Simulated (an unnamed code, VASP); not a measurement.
# Al14Si: results and run times by method

The system is a slab of composition Al14Si. A relaxation of the atoms at the r²SCAN level (15 atoms, 9×9×1 k mesh) took 72 s in the unnamed code, on 4 threads of an Intel Xeon Platinum 8259CL (Cascade Lake).

Starting cell: 15 atoms, edges of 4.888, 4.888 and 21.217 Å, angles of 90°, 90° and 120°. Relaxation of the atoms, computed with the unnamed code. Further output: fields on a grid. Settings: plane waves to 500 eV with PAW (an earlier set); a 9×9×1 k mesh; no spin polarisation. r²SCAN took 72 s on 4 threads of an Intel Xeon Platinum 8259CL (Cascade Lake). Result: no gap.

Another structure of this composition, at the start: 15 atoms, edges of 4.949, 4.949 and 21.332 Å, angles of 90°, 90° and 120°. Relaxation of the atoms, computed with VASP 6.6.1. Settings: plane waves to 450 eV with PAW (Al, Si); a 9×9×1 k mesh; no spin polarisation; PBE. Result: no gap.

The r²SCAN run was launched with `dft run input.yaml --threads 4 --pin off --max-ram 10240MiB --backend cpu --events-out ev --progress --plain --runs-dir out`.

Each time is the wall time of a single run on a host shared with other jobs, which makes it rough. The times of the unnamed code are those of a development build of December 2026. The results hold for the settings shown, and need not be converged.
